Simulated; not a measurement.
# What PBE and CCSD(T) cost for CH6BNOSe

CH6BNOSe (SMILES NB([SeH])CO) has 11 atoms, and is taken here as neutral and with spin multiplicity 1. A run at the CCSD(T)/def2-TZVPP level (256 basis functions) finished in 4.9 min, on 4 threads of an Arm Neoverse V2.

Neighbour distances include: B–Se 1.96 Å, C–O 1.43 Å, B–N 1.39 Å, B–C 1.58 Å. Single points, computed with an electronic-structure code. Each one ran with 4 threads of an Arm Neoverse V2.

| Method | Basis | Energy (hartree) | Correlation energy (hartree) | HOMO–LUMO gap (eV) | Dipole (D) | Wall time | Notes |
| --- | --- | --- | --- | --- | --- | --- | --- |
| PBE-D4 | def2-TZVPP (256 functions) | −2597.65017 | – | 5.10 | 2.14 | 2.8 s | also forces |
| r²SCAN-D4 | def2-TZVPP (256 functions) | −2598.12824 | – | 5.74 | 2.19 | 6.0 s | also forces |
| B3LYP-D4 | def2-TZVPP (256 functions) | −2598.30456 | – | 6.58 | 2.12 | 5.5 s | also forces |
| PBE0-D4 | def2-TZVPP (256 functions) | −2597.74233 | – | 7.11 | – | 3.5 s |  |
| ωB97X-V | def2-TZVPP (256 functions) | −2597.96562 | – | 11.33 | – | 9.0 s |  |
| B2PLYP | def2-TZVPP (256 functions) | −2597.71192 | – | – | – | 7.0 s | 13 frozen orbitals |
| MP2 | def2-QZVPP (497 functions) | −2596.76458 | −1.35749 | – | – | 30 s | 13 frozen orbitals |
| CCSD(T) | def2-TZVPP (256 functions) | −2596.42393 | −1.07321 | – | – | 4.9 min | 13 frozen orbitals |

At the same numerical settings on the same kind of machine, r²SCAN-D4/def2-TZVPP took about 2.1 times as long as PBE-D4/def2-TZVPP, and B3LYP-D4/def2-TZVPP about 2.0 times. No ratio to PBE-D4/def2-TZVPP is drawn for the other higher levels, since the runs differ in settings.

The CCSD(T)/def2-TZVPP run was launched with `dft run in.yaml --threads 4 --pin off --events-out ev --progress --plain --max-ram 10444MiB`.

Times are wall-clock times, each measured once on a host shared with other jobs, which makes it rough. The program was a development build of December 2026, and later builds may differ in speed. Unless noted, its times include a search for a lower state from other starts. Results belong to these settings; their convergence is not shown here.
